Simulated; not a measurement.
# How long does CCSD(T) take for C3H5NSeSi?

C3H5NSeSi (SMILES N#CC1C[Se][SiH2]1) has 11 atoms, and is taken here as neutral and with spin multiplicity 1. A run at the CCSD(T)/def2-SVP level (131 basis functions) took 18 s, on 4 threads of an Arm Neoverse V1. Every run below took under a minute.

Neighbour distances include: Si–Se 2.30 Å, C–Se 2.02 Å, Si–C 1.93 Å, C–N 1.16 Å. Single points, computed with an electronic-structure code. Hardware for each run: 4 threads of an Arm Neoverse V1.
- PBE0 (def2-SVPD, 185 functions; also forces): 5.1 s; energy −2862.00930 hartree, HOMO–LUMO gap 5.82 eV, dipole 2.98 D
- MP2 (def2-TZVPP, 284 functions; 18 frozen orbitals): 7.5 s; energy −2860.87383 hartree, correlation energy −1.05888 hartree
- CCSD(T) (def2-SVP, 131 functions; 18 frozen orbitals): 18 s; energy −2860.17177 hartree, correlation energy −0.95294 hartree

No ratio to PBE0/def2-SVPD is drawn for MP2/def2-TZVPP or CCSD(T)/def2-SVP, since the runs differ in settings.

Another geometry was used too. Neighbour distances include: Si–Se 2.29 Å, C–Se 2.00 Å, Si–C 1.93 Å, C–N 1.15 Å. Single point, run with an electronic-structure code. Settings: def2-SVP (131 functions); no search from other starts. r²SCAN-D4 took 1.9 s on 4 threads of an Arm Neoverse V1. Result: energy −2862.46846 hartree.

The CCSD(T)/def2-SVP run was launched with `dft run input.yaml --threads 4 --pin off --max-ram 7830MiB --events-out events.jsonl --progress --plain --runs-dir runs`.

Times are wall-clock times, each measured once on a shared host, where other jobs can slow it. The times of the program are those of a development build of December 2026. Unless noted, its times include a search for a lower state from other starts. Results belong to these settings; their convergence is not shown here.
